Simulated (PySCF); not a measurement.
# What PBE and PBE0 cost for CH7BBrP

CH7BBrP (SMILES C[BH-]([PH3+])Br) has 11 atoms, and is taken here as neutral and with spin multiplicity 1. A run at the PBE0/def2-SVP level (113 basis functions) finished in 97 s in PySCF, on 1 thread of an Intel Xeon at 2.5 GHz (Skylake/Cascade Lake). Every run below took under five minutes.

Neighbour distances include: B–Br 2.02 Å, B–P 1.94 Å, B–C 1.61 Å, P–H 1.38 to 1.40 Å. Single points with forces, run with PySCF 2.14.0. Each run used 1 thread of an Intel Xeon at 2.5 GHz (Skylake/Cascade Lake).
- PBE (def2-SVP, 113 functions): 98 s; energy −2981.57126 hartree, HOMO–LUMO gap 5.39 eV, dipole 4.12 D
- HF (def2-SVP, 113 functions): 38 s; energy −2979.33147 hartree, HOMO–LUMO gap 13.99 eV, dipole 4.91 D
- B3LYP (6-31G*, 98 functions; Cartesian functions): 92 s; energy −2982.42837 hartree, HOMO–LUMO gap 6.98 eV, dipole 4.53 D
- PBE0 (def2-SVP, 113 functions): 97 s; energy −2981.71822 hartree, HOMO–LUMO gap 7.57 eV, dipole 4.40 D

With matching settings and hardware, PBE0/def2-SVP took about as long as PBE/def2-SVP. No ratio to PBE/def2-SVP is drawn for B3LYP/6-31G*, since the runs differ in settings.

The PBE0/def2-SVP run was launched with `OMP_NUM_THREADS=1 python job.py`.

Each time is the wall time of a single run on a shared host, where other jobs can slow it. Results belong to these settings; their convergence is not shown here.
